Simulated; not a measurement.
# NbP2 at 2 levels of theory: results, times and hardware

The system is a crystal of composition NbP2. A relaxation of cell and atoms at the r²SCAN level (6 atoms, 4×4×4 k mesh) needed 26 s, on 1 thread of an Arm Neoverse V2. Every run below took under a minute.

Starting cell: 6 atoms, space group Fd-3m, edges of 5.171 Å, angles of 60°, 16.29 Å³ per atom. Relaxations of cell and atoms, run with an electronic-structure code. Settings: a 4×4×4 k mesh; no spin polarisation.

| Method | Basis | Relaxed volume (Å³/atom) | Gap (eV) | Wall time | Hardware |
| --- | --- | --- | --- | --- | --- |
| PBE | PAW, 420 eV | 14.61 | none | 4.3 s | 1 thread, Intel Xeon 6975P-C (Granite Rapids) |
| r²SCAN | PAW, 500 eV | 14.43 | none | 26 s | 1 thread, Arm Neoverse V2 |

No ratio is drawn from the two times, since the runs differ in hardware and settings.

The r²SCAN run was launched with `dft run input.yaml --threads 1 --pin off --max-ram 3072MiB --backend cpu --events-out ev --progress --plain --runs-dir out`.

Each time is the wall time of a single run on a shared host, where other jobs can slow it. The times of the program are those of a development build of December 2026. The results hold for the settings shown, and need not be converged.
